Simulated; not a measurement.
# The cost of calculations on CH7ClOSi

CH7ClOSi has 11 atoms, and is taken here as neutral and with spin multiplicity 1. A run at the CCSD(T)/def2-TZVPP level (244 basis functions) needed 2.2 min, on 4 threads of an AMD EPYC 7R43 (Zen 3). Every run below took under five minutes.

Neighbour distances include: Si–Cl 2.49 Å, Si–O 1.65 Å, C–O 1.41 Å, Si–H 1.46 to 1.71 Å. No bond of normal length joins CH6ClOSi and H, which come within 0.90 Å. The geometry comes from a search for a transition state. Single points, computed with an electronic-structure code. Each one ran with 4 threads of an AMD EPYC 7R43 (Zen 3).

| Method | Basis | Energy (hartree) | Correlation energy (hartree) | HOMO–LUMO gap (eV) | Wall time | Notes |
| --- | --- | --- | --- | --- | --- | --- |
| BLYP-D4 | def2-TZVPP (244 functions) | −867.24717 | – | – | 2.6 s |  |
| PBE-D4 | def2-TZVPP (244 functions) | −866.80779 | – | – | 2.5 s |  |
| B97M-V | def2-TZVPP (244 functions) | −867.06192 | – | – | 9.0 s |  |
| r²SCAN-D4 | def2-TZVPP (244 functions) | −867.16367 | – | – | 4.6 s |  |
| HF | STO-3G (35 functions) | −855.37150 | – | – | 0.25 s |  |
| B3LYP-D4 | def2-TZVPP (244 functions) | −867.33770 | – | – | 3.3 s |  |
| PBE0-D4 | def2-TZVPP (244 functions) | −866.87899 | – | 7.52 | 3.8 s |  |
| ωB97M-V | def2-TZVPP (244 functions) | −867.17263 | – | – | 9.5 s |  |
| PBE-QIDH | def2-TZVPP (244 functions) | −866.68891 | – | – | 7.0 s | 12 frozen orbitals |
| MP2 | def2-QZVPP (464 functions) | −866.13276 | −0.83679 | – | 29 s | 12 frozen orbitals |
| RPA@PBE | def2-TZVPP (244 functions) | −866.51541 | −1.30716 | – | 6.0 s | 12 frozen orbitals |
| CCSD(T) | def2-TZVPP (244 functions) | −866.12287 | −0.85546 | – | 2.2 min | 12 frozen orbitals |

At the same numerical settings on the same kind of machine, PBE-QIDH/def2-TZVPP took about 2.8 times as long as PBE-D4/def2-TZVPP, RPA@PBE/def2-TZVPP about 2.4 times and CCSD(T)/def2-TZVPP about 53 times. No ratio to PBE-D4/def2-TZVPP is drawn for MP2/def2-QZVPP, since the runs differ in settings.

The CCSD(T)/def2-TZVPP run was launched with `dft run in.yaml --threads 4 --pin off --events-out ev --progress --plain --max-ram 9574MiB`.

Times are wall-clock times, each measured once on a shared host, where other jobs can slow it. The program was a development build of December 2026, and later builds may differ in speed. Unless noted, its times include a search for a lower state from other starts. The results hold for the settings shown, and need not be converged.
